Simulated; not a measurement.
# What PBE and HSE06 cost for BSi11N16H

The system is a supercell of composition BSi11N16H with a charge of +1 per cell. A run at the HSE06 level (29 atoms, 1×1×1 shifted k mesh) finished in 28 s, on 8 threads of an Arm Neoverse V2, building on an earlier run. Every run below took under a minute.

Cell: 29 atoms, edges of 7.663, 7.663 and 5.852 Å, angles of 90°, 90° and 120°, 10.26 Å³ per atom. Single points with forces, run with an electronic-structure code. Settings: a 1×1×1 shifted k mesh; spin-polarised; total moment held. Each one ran with 8 threads of an Arm Neoverse V2.

| Method | Basis | Gap (eV) | Largest force (eV/Å) | Net moment (μB) | Wall time | Notes |
| --- | --- | --- | --- | --- | --- | --- |
| PBE | PAW (an earlier set), 550 eV | 0.12 | 0.021 | 1.00 | 4.4 s |  |
| r²SCAN | PAW (an earlier set), 500 eV | 0.17 | 0.432 | 1.00 | 7.5 s |  |
| HSE06 | PAW (an earlier set), 420 eV | 0.90 | 1.268 | 1.00 | 28 s | started from an earlier run; also populations, field gradients and analysis of states |

No ratio to PBE is drawn for r²SCAN or HSE06, since the runs differ in settings. At one k point in this cell, the results of HSE06 may be off.

The HSE06 run was launched with `dft run input.yaml --threads 8 --pin off --max-ram 19783MiB --backend cpu --events-out ev --progress --plain --runs-dir out`.

Times are wall-clock times, each measured once on a host shared with other jobs, which makes it rough. The times of the program are those of a development build of December 2026. With spin, its times can include a search for a lower state. Gaps lie between the cell's highest filled and lowest empty level on the k mesh. The 1×1×1 mesh is coarse, and a denser one would cost more. Results belong to these settings; their convergence is not shown here.
